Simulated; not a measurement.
# The cost of calculations on C4H10GeSi

C4H10GeSi (SMILES C=C[SiH]([GeH3])C=C) has 16 atoms, and is taken here as neutral and with spin multiplicity 1. A run at the CCSD(T)/def2-SVP level (156 basis functions) took 74 s, on 2 threads of an Arm Neoverse V2. Every run below took under five minutes.

Neighbour distances include: Ge–Si 2.39 Å, Si–C 1.88 Å, C–C 1.34 Å, Ge–H 1.54 Å. Single points, run with an electronic-structure code. Each one ran with 2 threads of an Arm Neoverse V2.
- PBE0 (def2-SVPD, 222 functions; also forces): 14 s; energy −2523.85203 hartree, HOMO–LUMO gap 6.80 eV, dipole 1.08 D
- MP2 (def2-TZVPP, 354 functions; 18 frozen orbitals): 25 s; energy −2522.65615 hartree, correlation energy −1.03509 hartree
- CCSD(T) (def2-SVP, 156 functions; 18 frozen orbitals): 74 s; energy −2522.05141 hartree, correlation energy −0.96981 hartree

No ratio to PBE0/def2-SVPD is drawn for MP2/def2-TZVPP or CCSD(T)/def2-SVP, since the runs differ in settings.

Another geometry was used too. Neighbour distances include: Ge–Si 2.34 Å, Si–C 1.89 Å, C–C 1.32 Å, Ge–H 1.50 Å. Single point, run with an electronic-structure code. Settings: def2-SVP (156 functions); no search from other starts. r²SCAN-D4 took 3.6 s on 2 threads of an Arm Neoverse V2. Result: energy −2524.28443 hartree, HOMO–LUMO gap 5.60 eV.

The CCSD(T)/def2-SVP run was launched with `dft run input.yaml --threads 2 --pin off --max-ram 5220MiB --events-out events.jsonl --progress --plain --runs-dir runs`.

Times are wall-clock times, each measured once on a shared host, where other jobs can slow it. The program was a development build of December 2026, and later builds may differ in speed. Unless noted, its times include a search for a lower state from other starts. The results hold for the settings shown, and need not be converged.
